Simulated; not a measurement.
# CH2O2Si: results and run times by method

CH2O2Si (SMILES O=C1O[SiH2]1) has 6 atoms, and is taken here as neutral and with spin multiplicity 1. A run at the CCSD(T)/def2-TZVPP level (163 basis functions) took 26 s, on 2 threads of an Arm Neoverse V1.

Neighbour distances: Si–O 1.72 Å, Si–C 1.82 Å, C–O 1.18 to 1.37 Å, Si–H 1.48 Å. Single points, computed with an electronic-structure code. Each run used 2 threads of an Arm Neoverse V1.

| Method | Basis | Energy (hartree) | Correlation energy (hartree) | HOMO–LUMO gap (eV) | Dipole (D) | Wall time | Notes |
| --- | --- | --- | --- | --- | --- | --- | --- |
| LDA | def2-TZVPP (163 functions) | −476.74665 | – | 3.71 | – | 0.85 s |  |
| revPBE-D4 | def2-TZVPP (163 functions) | −479.22166 | – | 3.77 | – | 1.5 s |  |
| B97M-V | def2-TZVPP (163 functions) | −479.20104 | – | 4.22 | – | 6.5 s |  |
| r²SCAN-D4 | def2-TZVPP (163 functions) | −479.20225 | – | 4.24 | 3.79 | 3.7 s | also forces |
| HSE06-D4 | def2-TZVPP (163 functions) | −478.97934 | – | 5.10 | – | 2.1 s |  |
| LC-ωPBE | def2-TZVPP (163 functions) | −479.10418 | – | 10.67 | – | 1.8 s |  |
| PBE0-D4 | def2-TZVPP (163 functions) | −478.99438 | – | 5.87 | – | 1.9 s |  |
| PBE-QIDH | def2-TZVPP (163 functions) | −478.87357 | – | – | – | 3.5 s | 8 frozen orbitals |
| MP2 | def2-QZVPP (301 functions) | −478.56079 | −0.78755 | – | – | 9.5 s | 8 frozen orbitals |
| RPA@PBE | def2-TZVPP (163 functions) | −478.84662 | −1.15067 | – | – | 3.8 s | 8 frozen orbitals |
| CCSD(T) | def2-TZVPP (163 functions) | −478.53155 | −0.77610 | – | – | 26 s | 8 frozen orbitals |

At the same numerical settings on the same kind of machine, PBE-QIDH/def2-TZVPP took about 2.3 times as long as revPBE-D4/def2-TZVPP, RPA@PBE/def2-TZVPP about 2.5 times and CCSD(T)/def2-TZVPP about 17 times. No ratio to revPBE-D4/def2-TZVPP is drawn for r²SCAN-D4/def2-TZVPP or MP2/def2-QZVPP, since the runs differ in settings.

The CCSD(T)/def2-TZVPP run was launched with `dft run in.yaml --threads 2 --pin off --events-out ev --progress --plain --max-ram 4352MiB`.

Each time is the wall time of a single run on a host shared with other jobs, which makes it rough. The program was a development build of December 2026, and later builds may differ in speed. Unless noted, its times include a search for a lower state from other starts. Results belong to these settings; their convergence is not shown here.
